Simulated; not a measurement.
# The cost of calculations on CH5GeNO

CH5GeNO has 9 atoms, and is taken here as neutral and with spin multiplicity 1. A run at the CCSD(T)/def2-TZVPP level (211 basis functions) needed 1.7 min, on 4 threads of an Arm Neoverse V1. Every run below took under five minutes.

Neighbour distances include: Ge–N 2.35 Å, C–O 1.33 Å, C–N 1.29 Å, Ge–H 1.57 to 1.58 Å. Single points, run with an electronic-structure code. Hardware for each run: 4 threads of an Arm Neoverse V1.

| Method | Basis | Energy (hartree) | Correlation energy (hartree) | HOMO–LUMO gap (eV) | Dipole (D) | Wall time | Notes |
| --- | --- | --- | --- | --- | --- | --- | --- |
| PBE-D4 | def2-TZVPP (211 functions) | −2247.59885 | – | 3.27 | 3.76 | 2.1 s | also forces |
| r²SCAN-D4 | def2-TZVPP (211 functions) | −2248.00161 | – | 3.62 | 3.86 | 3.9 s | also forces |
| PBE0-D4 | def2-TZVPP (211 functions) | −2247.65017 | – | 5.13 | – | 2.4 s |  |
| ωB97M-V | def2-TZVPP (211 functions) | −2247.91855 | – | 9.18 | 4.09 | 9.0 s | also forces |
| ωB97X-V | def2-TZVPP (211 functions) | −2247.84852 | – | 9.42 | – | 6.5 s |  |
| B2PLYP | def2-TZVPP (211 functions) | −2247.60156 | – | – | – | 4.3 s | 12 frozen orbitals |
| MP2 | def2-QZVPP (410 functions) | −2246.67844 | −1.17272 | – | – | 19 s | 12 frozen orbitals |
| CCSD(T) | def2-TZVPP (211 functions) | −2246.37752 | −0.92192 | – | – | 1.7 min | 12 frozen orbitals |

At the same numerical settings on the same kind of machine, r²SCAN-D4/def2-TZVPP took about 1.9 times as long as PBE-D4/def2-TZVPP, and ωB97M-V/def2-TZVPP about 4.4 times. No ratio to PBE-D4/def2-TZVPP is drawn for the other higher levels, since the runs differ in settings.

The CCSD(T)/def2-TZVPP run was launched with `dft run in.yaml --threads 4 --pin off --events-out ev --progress --plain --max-ram 10444MiB`.

Each time is the wall time of a single run on a shared host, where other jobs can slow it. The times of the program are those of a development build of December 2026. Unless noted, its times include a search for a lower state from other starts. The results hold for the settings shown, and need not be converged.
